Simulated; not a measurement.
# C2H3ClO: results and run times by method

C2H3ClO has 7 atoms, and is taken here with a charge of +1 and with spin multiplicity 2. A run at the CCSD(T)/def2-TZVPP level (177 basis functions) took 3.4 min, on 2 threads of an Intel Xeon Platinum 8559C (Emerald Rapids). Every run below took under five minutes.

Neighbour distances include: C–Cl 1.72 Å, C–O 1.34 Å, C–C 1.33 Å, O–H 0.96 Å. Single points, run with an electronic-structure code. Settings: unrestricted. Each one ran with 2 threads of an Intel Xeon Platinum 8559C (Emerald Rapids).

| Method | Basis | Energy (hartree) | Correlation energy (hartree) | Wall time | Notes |
| --- | --- | --- | --- | --- | --- |
| PBE-D4 | def2-TZVPP (177 functions) | −612.79400 | – | 2.2 s |  |
| r²SCAN-D4 | def2-TZVPP (177 functions) | −613.04344 | – | 3.0 s |  |
| B3LYP-D4 | def2-TZVPP (177 functions) | −613.17349 | – | 2.2 s |  |
| PBE0-D4 | def2-TZVPP (177 functions) | −612.82914 | – | 2.4 s |  |
| ωB97M-V | def2-TZVPP (177 functions) | −613.06938 | – | 6.5 s |  |
| B2PLYP | def2-TZVPP (177 functions) | −612.90018 | – | 3.8 s | 8 frozen orbitals |
| MP2 | def2-QZVPP (331 functions) | −612.36458 | −0.76194 | 25 s | 8 frozen orbitals |
| CCSD(T) | def2-TZVPP (177 functions) | −612.35565 | −0.77265 | 3.4 min | 8 frozen orbitals |

No ratio to PBE-D4/def2-TZVPP is drawn for the higher levels, because of different settings or searches for a lower state.

The CCSD(T)/def2-TZVPP run was launched with `dft run in.yaml --threads 2 --pin off --events-out ev --progress --plain --max-ram 4352MiB`.

Times are wall-clock times, each measured once on a shared host, where other jobs can slow it. The times of the program are those of a development build of December 2026. Unless noted, its times include a search for a lower state from other starts. The results hold for the settings shown, and need not be converged.
